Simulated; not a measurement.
# What HF and r²SCAN cost for C4H7BO2S

C4H7BO2S (SMILES C=C1CC(B(O)O)S1) has 15 atoms, and is taken here as neutral and with spin multiplicity 1. A run at the r²SCAN-D4/def2-SVP level (151 basis functions) needed 2.1 s, on 4 threads of an Arm Neoverse V1. Every run below took under ten seconds.

Neighbour distances include: C–S 1.77 to 1.85 Å, B–O 1.35 Å, C–C 1.32 to 1.54 Å, B–C 1.61 Å. Single points, computed with an electronic-structure code. Each run used 4 threads of an Arm Neoverse V1.

| Method | Basis | Energy (hartree) | Wall time | Notes |
| --- | --- | --- | --- | --- |
| r²SCAN-D4 | def2-SVP (151 functions) | −729.62704 | 2.1 s | no search from other starts |
| HF | STO-3G (51 functions) | −719.00528 | 0.22 s |  |

No cost ratio is given, since the runs differ in settings.

The r²SCAN-D4/def2-SVP run was launched with `dft run input.yaml --threads 4 --pin off --max-ram 7830MiB --events-out events.jsonl --progress --plain --runs-dir runs`.

Each time is the wall time of a single run on a host shared with other jobs, which makes it rough. The times of the program are those of a development build of December 2026. Unless noted, its times include a search for a lower state from other starts. The results hold for the settings shown, and need not be converged.
